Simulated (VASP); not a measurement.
# How long does HSE06 take for Ga3Al9N12?

The system is an interface cell of composition Ga3Al9N12. A run at the HSE06 level (24 atoms, 4×4×1 k mesh) finished in 19 min in VASP, on one NVIDIA H100 GPU and 4 MPI ranks on an AMD EPYC 7R13 (Zen 3).

Cell: 24 atoms, edges of 3.183, 3.183 and 29.924 Å, angles of 90°, 90° and 120°. Single points with forces and stress, computed with VASP 6.6.1. Settings: plane waves to 520 eV with PAW (Al, Ga_d, N); no spin polarisation.

| Method | k mesh | Gap (eV) | Largest force (eV/Å) | Wall time | Hardware | Notes |
| --- | --- | --- | --- | --- | --- | --- |
| PBEsol | 6×6×1 | 2.60 | 0.014 | 4.6 min | 1 MPI rank, Intel Xeon Platinum 8481C (Sapphire Rapids) |  |
| HSE06 | 4×4×1 | 3.93 | 0.062 | 19 min | 1 × NVIDIA H100 + 4 MPI ranks, AMD EPYC 7R13 (Zen 3) | PRECFOCK = Fast |

No cost ratio is given, since the runs differ in hardware and settings. The time of HSE06 includes a first step with PBE, which took 35 s. A busy host probably lengthened the run of HSE06.

Each step of the HSE06 run was launched with `mpirun -np 4 vasp_std > vasp.out`.

Times are wall-clock times, each measured once on a host shared with other jobs, which makes it rough. Other jobs may have used the GPU too. Gaps lie between the cell's highest filled and lowest empty level on the k mesh. Results belong to these settings; their convergence is not shown here.
